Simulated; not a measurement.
# Timings for WTe2: PBE, HSE06 and more

The system is a crystal of composition WTe2. A run at the HSE06 level (3 atoms, 6×6×6 k mesh) finished in 4.1 min, on 2 threads of an Arm Neoverse V2.

Cell: 3 atoms, space group R-3m, edges of 7.336 Å, angles of 27.7°, 25.05 Å³ per atom. Single points with forces and stress, run with an electronic-structure code. Settings: a 6×6×6 k mesh; no spin polarisation.

| Method | Basis | Gap (eV) | Pressure (GPa) | Largest force (eV/Å) | Wall time | Hardware | Notes |
| --- | --- | --- | --- | --- | --- | --- | --- |
| PBE | PAW, 420 eV | none | 2.5 | 0.323 | 1.7 s | 4 threads, Arm Neoverse V1 |  |
| r²SCAN | PAW, 500 eV | none | 1.3 | 0.031 | 5.3 s | 4 threads, Arm Neoverse N1 |  |
| HSE06 | PAW, 420 eV | none | −1.1 | 0.150 | 4.1 min | 2 threads, Arm Neoverse V2 | also bands on a path |

No ratio to PBE is drawn for r²SCAN or HSE06, since the runs differ in hardware and settings.

Starting cell: 3 atoms, space group R-3m, edges of 7.158 Å, angles of 27.9°, 23.69 Å³ per atom. Relaxations of cell and atoms, run with an electronic-structure code. Settings: an 8×8×8 k mesh; no spin polarisation. Each one ran with 2 threads of an Arm Neoverse V2.

| Method | Basis | Relaxed volume (Å³/atom) | Gap (eV) | Wall time | Notes |
| --- | --- | --- | --- | --- | --- |
| PBE-D4 | PAW, 420 eV | 23.61 | none | 10 s |  |
| r²SCAN+rVV10 | PAW, 500 eV | 25.05 | 0.06 | 67 s | also fields on a grid |

No ratio is drawn from the two times, since the runs differ in settings.

The HSE06 run was launched with `dft run input.yaml --threads 2 --pin off --max-ram 2211MiB --backend cpu --events-out ev --progress --plain --runs-dir out`.

Times are wall-clock times, each measured once on a host shared with other jobs, which makes it rough. The times of the program are those of a development build of December 2026. Gaps are read on the k mesh, which can miss the band edges. The results hold for the settings shown, and need not be converged.
